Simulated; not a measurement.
# How long does r²SCAN take for TlBr?

TlBr (SMILES [Br][Tl]) has 2 atoms, and is taken here as neutral and with spin multiplicity 3, which need not be its ground state. A run at the r²SCAN/def2-TZVP level (98 basis functions) finished in 13 s, on 1 thread of an Intel Xeon Platinum 8488C (Sapphire Rapids).

Neighbour distances: Tl–Br 2.62 Å. Single points, computed with an electronic-structure code. Settings: unrestricted; core potential.

| Method | Basis | Energy (hartree) | Dipole (D) | Wall time | Hardware | Notes |
| --- | --- | --- | --- | --- | --- | --- |
| revPBE-D3(BJ) | def2-SVP (58 functions) | −2746.16410 | 0.85 | 23 s | 1 thread, Arm Neoverse V1 | also forces |
| r²SCAN | def2-TZVP (98 functions) | −2746.68280 | – | 13 s | 1 thread, Intel Xeon Platinum 8488C (Sapphire Rapids) |  |

No ratio is drawn from the two times, since the runs differ in hardware and settings.

The r²SCAN/def2-TZVP run was launched with `dft run in.yaml --threads 1 --pin off --max-ram 3480MiB --events-out events.jsonl --progress --plain --runs-dir runs`.

Times are wall-clock times, each measured once on a shared host, where other jobs can slow it. The times of the program are those of a development build of December 2026. Unless noted, its times include a search for a lower state from other starts. Results belong to these settings; their convergence is not shown here.
